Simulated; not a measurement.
# What r²SCAN and HSE06 cost for Al48As47

The system is a supercell of composition Al48As47 with a charge of +3 per cell. A run at the HSE06 level (95 atoms, 1×1×1 shifted k mesh) took 68 s, on one NVIDIA H100 GPU and 11 threads of an AMD EPYC 7R13 (Zen 3).

Cell: 95 atoms, edges of 12.012, 13.871 and 13.158 Å, angles of 90°, 23.08 Å³ per atom. Single points with forces, populations and analysis of states, run with an electronic-structure code. Settings: a 1×1×1 shifted k mesh; no spin polarisation; symmetry off. Each one ran with one NVIDIA H100 GPU and 11 threads of an AMD EPYC 7R13 (Zen 3).

| Method | Basis | Gap (eV) | Largest force (eV/Å) | Wall time |
| --- | --- | --- | --- | --- |
| r²SCAN | PAW, 500 eV | 0.18 | 0.171 | 9.4 s |
| HSE06 | PAW, 420 eV | – | 0.144 | 68 s |

No cost ratio is given, since the runs differ in settings. At one k point in this cell, the results of HSE06 may be off.

The HSE06 run was launched with `dft run in.yaml --threads 11 --pin off --max-ram 161500MiB --runs-dir r --events-out ev --progress --plain --backend cuda --devices 0, --max-vram 75GiB`.

Times are wall-clock times, each measured once on a host shared with other jobs, which makes it rough. Other jobs may have used the GPU too. The program was a development build of December 2026, and later builds may differ in speed. Gaps lie between the cell's highest filled and lowest empty level on the k mesh. Results belong to these settings; their convergence is not shown here.
